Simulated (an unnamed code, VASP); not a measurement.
# What r²SCAN cost for RbTl

The system is a crystal of composition RbTl. A relaxation of cell and atoms at the r²SCAN level (2 atoms, 9×9×9 k mesh) needed 31 s in the unnamed code, on 1 thread of an Intel Xeon Platinum 8581C (Emerald Rapids).

Starting cell: 2 atoms, space group Pm-3m, edges of 4.851 Å, angles of 90°, 57.06 Å³ per atom. Relaxation of cell and atoms, computed with the unnamed code. Settings: plane waves to 500 eV with PAW; a 9×9×9 k mesh; no spin polarisation. r²SCAN took 31 s on 1 thread of an Intel Xeon Platinum 8581C (Emerald Rapids). Result: relaxed volume 42.39 Å³/atom, no gap.

Starting cell: 2 atoms, space group Pm-3m, edges of 4.234 Å, angles of 90°, 37.95 Å³ per atom. Relaxation of cell and atoms, run with VASP 6.6.1. Settings: plane waves to 500 eV with PAW (Rb_sv, Tl_d); a 10×10×10 k mesh; no spin polarisation; PBEsol. Result: relaxed volume 40.42 Å³/atom, no gap.

A busy host probably lengthened the run of PBEsol.

The r²SCAN run was launched with `dft run input.yaml --threads 1 --pin off --max-ram 2048MiB --backend cpu --events-out ev --progress --plain --runs-dir out`.

Each time is the wall time of a single run on a shared host, where other jobs can slow it. The times of the unnamed code are those of a development build of December 2026. The results hold for the settings shown, and need not be converged.
